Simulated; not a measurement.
The cost of calculations on C2H2BFO2

C2H2BFO2 (SMILES FB1OC=CO1) has 8 atoms, and is taken here as neutral and with spin multiplicity 3, which need not be its ground state. A run at the PBE-QIDH/x2c-TZVPPall level (214 basis functions) took 33 s, on 2 threads of an Arm Neoverse V2.

Neighbour distances include: B–F 1.31 Å, C–O 1.38 Å, B–O 1.37 Å, C–C 1.33 Å. Single point with forces, computed with an electronic-structure code. Settings: def2-TZVP (198 functions); unrestricted. B97 took 14 s on 2 threads of an Arm Neoverse V2. Result: energy −352.54566 hartree, dipole 1.67 D.

Another geometry was used too. Neighbour distances include: B–F 1.30 Å, C–O 1.32 to 1.44 Å, B–O 1.33 to 1.44 Å, C–C 1.25 Å. The geometry need not be a minimum. Single point with forces, computed with an electronic-structure code. Settings: x2c-TZVPPall (214 functions); unrestricted. PBE-QIDH (6 frozen orbitals) took 33 s on 2 threads of an Arm Neoverse V2. Result: energy −352.41905 hartree.

The PBE-QIDH/x2c-TZVPPall run was launched with:
    dft run in.yaml --threads 2 --pin off --events-out ev --progress --plain --max-ram 4352MiB

Times are wall-clock times, each measured once on a host shared with other jobs, which makes it rough. The program was a development build of December 2026, and later builds may differ in speed. Unless noted, its times include a search for a lower state from other starts. Results belong to these settings; their convergence is not shown here.
